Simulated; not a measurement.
# C5H7BO3 at 3 levels of theory: results, times and hardware

C5H7BO3 (SMILES Cc1occc1B(O)O) has 16 atoms, and is taken here as neutral and with spin multiplicity 1. A run at the CCSD(T)/def2-SVP level (161 basis functions) took 80 s, on 4 threads of an Arm Neoverse V1. Every run below took under five minutes.

Neighbour distances include: C–O 1.36 to 1.37 Å, B–O 1.37 Å, C–C 1.36 to 1.49 Å, B–C 1.55 Å. Single points, computed with an electronic-structure code. Each run used 4 threads of an Arm Neoverse V1.

| Method | Basis | Energy (hartree) | Correlation energy (hartree) | Wall time | Notes |
| --- | --- | --- | --- | --- | --- |
| MP2 | def2-TZVPP (377 functions) | −444.57664 | −1.60420 | 18 s | 9 frozen orbitals |
| CCSD(T) | def2-SVP (161 functions) | −443.84526 | −1.38612 | 80 s | 9 frozen orbitals |

No ratio is drawn from the two times, since the runs differ in settings.

Another geometry was used too. Neighbour distances include: C–O 1.35 Å, B–O 1.36 Å, C–C 1.35 to 1.49 Å, B–C 1.55 Å. Single point, computed with an electronic-structure code. Settings: def2-SVP (161 functions); no search from other starts. r²SCAN-D4 took 2.6 s on 4 threads of an Arm Neoverse V1. Result: energy −444.80168 hartree.

The CCSD(T)/def2-SVP run was launched with `dft run input.yaml --threads 4 --pin off --max-ram 7830MiB --events-out events.jsonl --progress --plain --runs-dir runs`.

Times are wall-clock times, each measured once on a host shared with other jobs, which makes it rough. The program was a development build of December 2026, and later builds may differ in speed. Unless noted, its times include a search for a lower state from other starts. The results hold for the settings shown, and need not be converged.
